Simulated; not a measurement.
# The cost of calculations on C2H3FSi

C2H3FSi has 7 atoms, and is taken here as neutral and with spin multiplicity 1. A run at the CCSD(T)/def2-SVP level (75 basis functions) took 3.6 s, on 1 thread of an Arm Neoverse V1. Every run below took under ten seconds.

Neighbour distances: Si–F 1.65 Å, Si–C 1.89 Å, C–C 1.35 Å, C–H 1.10 Å. Single points, computed with an electronic-structure code. Settings: def2-SVP (75 functions). Each run used 1 thread of an Arm Neoverse V1.

| Method | Energy (hartree) | Correlation energy (hartree) | Wall time | Notes |
| --- | --- | --- | --- | --- |
| BLYP | −467.06612 | – | 1.5 s |  |
| PBE | −466.76060 | – | 1.4 s |  |
| r²SCAN | −466.98688 | – | 3.6 s |  |
| HF | −465.61477 | – | 0.56 s |  |
| B3LYP | −467.13203 | – | 1.7 s |  |
| CAM-B3LYP | −467.04390 | – | 1.9 s |  |
| PBE0-D4 | −466.79852 | – | 1.6 s |  |
| B2PLYP | −466.82289 | – | 3.3 s | 8 frozen orbitals |
| MP2 | −466.14017 | −0.52539 | 0.89 s | 8 frozen orbitals |
| RPA@PBE | −466.42797 | −0.85013 | 2.6 s | 8 frozen orbitals |
| CCSD(T) | −466.19422 | −0.57945 | 3.6 s | 8 frozen orbitals |

With matching settings and hardware, PBE0-D4 took about 1.2 times as long as PBE, B2PLYP about 2.5 times and RPA@PBE about 1.9 times. No ratio to PBE is drawn for MP2 or CCSD(T), because of different settings or searches for a lower state. MP2 gives 91 % of the correlation energy of CCSD(T).

The CCSD(T) run was launched with `dft run molecule.yaml --threads 1 --pin off --max-ram 3480MiB --events-out events.jsonl --progress --plain --runs-dir runs`.

Times are wall-clock times, each measured once on a shared host, where other jobs can slow it. The program was a development build of December 2026, and later builds may differ in speed. Unless noted, its times include a search for a lower state from other starts. The results hold for the settings shown, and need not be converged.
